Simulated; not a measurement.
# BSbH3Cl: results and run times by method

BSbH3Cl (SMILES Cl[BH][SbH2]) has 6 atoms, and is taken here as neutral and with spin multiplicity 3, which need not be its ground state. A run at the B3LYP-D4/def2-mTZVPP level (97 basis functions) took 2.0 s, on 2 threads of an Arm Neoverse V2. Every run below took under a minute.

Neighbour distances: B–Sb 2.23 Å, B–Cl 1.74 Å, Sb–H 1.70 Å, B–H 1.19 Å. Single points, computed with an electronic-structure code. Settings: unrestricted; core potential. Each one ran with 2 threads of an Arm Neoverse V2.

| Method | Basis | Energy (hartree) | Dipole (D) | Wall time | Notes |
| --- | --- | --- | --- | --- | --- |
| B3LYP-D4 | def2-mTZVPP (97 functions) | −727.11865 | 3.00 | 2.0 s | no search from other starts; also forces |
| ωB97X | def2-SVPD (103 functions) | −726.85909 | – | 11 s |  |

No cost ratio is given, since the runs differ in settings.

The B3LYP-D4/def2-mTZVPP run was launched with `dft run in.yaml --threads 2 --pin off --events-out ev --progress --plain --max-ram 4352MiB`.

Times are wall-clock times, each measured once on a shared host, where other jobs can slow it. The times of the program are those of a development build of December 2026. Unless noted, its times include a search for a lower state from other starts. The results hold for the settings shown, and need not be converged.
